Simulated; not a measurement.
# What BLYP and PBE0 cost for CH7BGaN

CH7BGaN has 11 atoms, and is taken here with a charge of −1 and with spin multiplicity 2. A run at the PBE0/def2-TZVPD level (228 basis functions) took 4.5 s, on 2 threads of an Intel Xeon 6975P-C (Granite Rapids). Every run below took under ten seconds.

Neighbour distances include: Ga–N 1.86 Å, B–N 1.41 Å, B–C 1.58 Å, Ga–H 1.56 to 1.57 Å. Single point, run with an electronic-structure code. Settings: def2-TZVPD (228 functions); unrestricted; no search from other starts. PBE0 took 4.5 s on 2 threads of an Intel Xeon 6975P-C (Granite Rapids). Result: energy −2046.45084 hartree.

Another geometry was used too. Neighbour distances include: Ga–N 1.85 Å, B–N 1.41 Å, B–C 1.57 Å, Ga–H 1.56 Å. Single point, run with an electronic-structure code. Settings: cc-pVDZ (104 functions); unrestricted; density fitting. BLYP took 1.8 s on 4 threads of an Arm Neoverse V1. Result: energy −2046.76477 hartree.

The PBE0/def2-TZVPD run was launched with `dft run input.yaml --threads 2 --pin off --max-ram 4350MiB --events-out events.jsonl --progress --plain --runs-dir runs`.

Each time is the wall time of a single run on a host shared with other jobs, which makes it rough. The program was a development build of December 2026, and later builds may differ in speed. Unless noted, its times include a search for a lower state from other starts. Results belong to these settings; their convergence is not shown here.
